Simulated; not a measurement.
# C2H5Ge at 2 levels of theory: results, times and hardware

C2H5Ge has 8 atoms, and is taken here with a charge of −1 and with spin multiplicity 1. A run at the r²SCAN-D4/def2-SVPD level (118 basis functions) finished in 2.1 s, on 2 threads of an Arm Neoverse V1. Every run below took under ten seconds.

Neighbour distances: Ge–C 1.83 Å, C–C 1.51 Å, C–H 1.09 to 1.11 Å. No bond of normal length joins C2H4Ge and H, which come within 1.94 Å. Single points, run with an electronic-structure code. Each one ran with 2 threads of an Arm Neoverse V1.

| Method | Basis | Energy (hartree) | Wall time | Notes |
| --- | --- | --- | --- | --- |
| r²SCAN-D4 | def2-SVPD (118 functions) | −2155.81033 | 2.1 s | no search from other starts |
| HF | STO-3G (33 functions) | −2129.18535 | 0.14 s |  |

No cost ratio is given, since the runs differ in settings.

The r²SCAN-D4/def2-SVPD run was launched with `dft run input.yaml --threads 2 --pin off --max-ram 4350MiB --events-out events.jsonl --progress --plain --runs-dir runs`.

Each time is the wall time of a single run on a host shared with other jobs, which makes it rough. The times of the program are those of a development build of December 2026. Unless noted, its times include a search for a lower state from other starts. The results hold for the settings shown, and need not be converged.
